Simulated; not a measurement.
# C2H7ClSi2 at 8 levels of theory: results, times and hardware

C2H7ClSi2 (SMILES Cl[SiH2][SiH]1CC1) has 12 atoms, and is taken here as neutral and with spin multiplicity 1. A run at the CCSD(T)/def2-TZVPP level (286 basis functions) needed 53 s, on 4 threads of an Intel Xeon 6975P-C (Granite Rapids). Every run below took under a minute.

Neighbour distances include: Si–Cl 2.07 Å, Si–Si 2.32 Å, Si–C 1.86 Å, C–C 1.53 Å. Single points, run with an electronic-structure code. Each one ran with 4 threads of an Intel Xeon 6975P-C (Granite Rapids).

| Method | Basis | Energy (hartree) | Correlation energy (hartree) | HOMO–LUMO gap (eV) | Dipole (D) | Wall time | Notes |
| --- | --- | --- | --- | --- | --- | --- | --- |
| PBE-D4 | def2-TZVPP (286 functions) | −1119.09490 | – | 4.40 | 1.15 | 1.8 s | also forces |
| r²SCAN-D4 | def2-TZVPP (286 functions) | −1119.55685 | – | 4.90 | 1.22 | 2.8 s | also forces |
| B3LYP-D4 | def2-TZVPP (286 functions) | −1119.76323 | – | 5.94 | 1.27 | 3.6 s | also forces |
| PBE0-D4 | def2-TZVPP (286 functions) | −1119.20302 | – | 6.32 | – | 2.2 s |  |
| ωB97X-V | def2-TZVPP (286 functions) | −1119.50494 | – | 10.63 | – | 4.8 s |  |
| B2PLYP | def2-TZVPP (286 functions) | −1119.23284 | – | – | – | 3.9 s | 17 frozen orbitals |
| MP2 | def2-QZVPP (534 functions) | −1118.11602 | −0.83459 | – | – | 17 s | 17 frozen orbitals |
| CCSD(T) | def2-TZVPP (286 functions) | −1118.12323 | −0.87587 | – | – | 53 s | 17 frozen orbitals |

On like hardware and at like settings, r²SCAN-D4/def2-TZVPP took about 1.6 times as long as PBE-D4/def2-TZVPP, and B3LYP-D4/def2-TZVPP about 2.0 times. No ratio to PBE-D4/def2-TZVPP is drawn for the other higher levels, since the runs differ in settings.

The CCSD(T)/def2-TZVPP run was launched with `dft run in.yaml --threads 4 --pin off --events-out ev --progress --plain --max-ram 10444MiB`.

Times are wall-clock times, each measured once on a host shared with other jobs, which makes it rough. The times of the program are those of a development build of December 2026. Unless noted, its times include a search for a lower state from other starts. The results hold for the settings shown, and need not be converged.
